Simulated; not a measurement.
# C4H9NSi: results and run times by method

C4H9NSi (SMILES C=C(N)C=C[SiH3]) has 15 atoms, and is taken here as neutral and with spin multiplicity 1. A run at the CCSD(T)/def2-SVP level (133 basis functions) needed 14 s, on 2 threads of an Intel Xeon 6975P-C (Granite Rapids). Every run below took under a minute.

Neighbour distances include: Si–C 1.87 Å, C–N 1.39 Å, C–C 1.36 to 1.47 Å, Si–H 1.51 Å. Single points, run with an electronic-structure code. Hardware for each run: 2 threads of an Intel Xeon 6975P-C (Granite Rapids).

| Method | Basis | Energy (hartree) | Correlation energy (hartree) | Wall time | Notes |
| --- | --- | --- | --- | --- | --- |
| MP2 | def2-TZVPP (323 functions) | −501.12960 | −0.98737 | 12 s | 10 frozen orbitals |
| CCSD(T) | def2-SVP (133 functions) | −500.70890 | −0.90458 | 14 s | 10 frozen orbitals |

No cost ratio is given, since the runs differ in settings.

Another geometry was used too. Neighbour distances include: Si–C 1.87 Å, C–N 1.39 Å, C–C 1.34 to 1.46 Å, Si–H 1.46 to 1.47 Å. Single point, computed with an electronic-structure code. Settings: def2-SVP (133 functions); no search from other starts. r²SCAN-D4 took 2.3 s on 2 threads of an Intel Xeon 6975P-C (Granite Rapids). Result: energy −501.63991 hartree, HOMO–LUMO gap 3.49 eV.

The CCSD(T)/def2-SVP run was launched with `dft run input.yaml --threads 2 --pin off --max-ram 5220MiB --events-out events.jsonl --progress --plain --runs-dir runs`.

Times are wall-clock times, each measured once on a host shared with other jobs, which makes it rough. The times of the program are those of a development build of December 2026. Unless noted, its times include a search for a lower state from other starts. The results hold for the settings shown, and need not be converged.
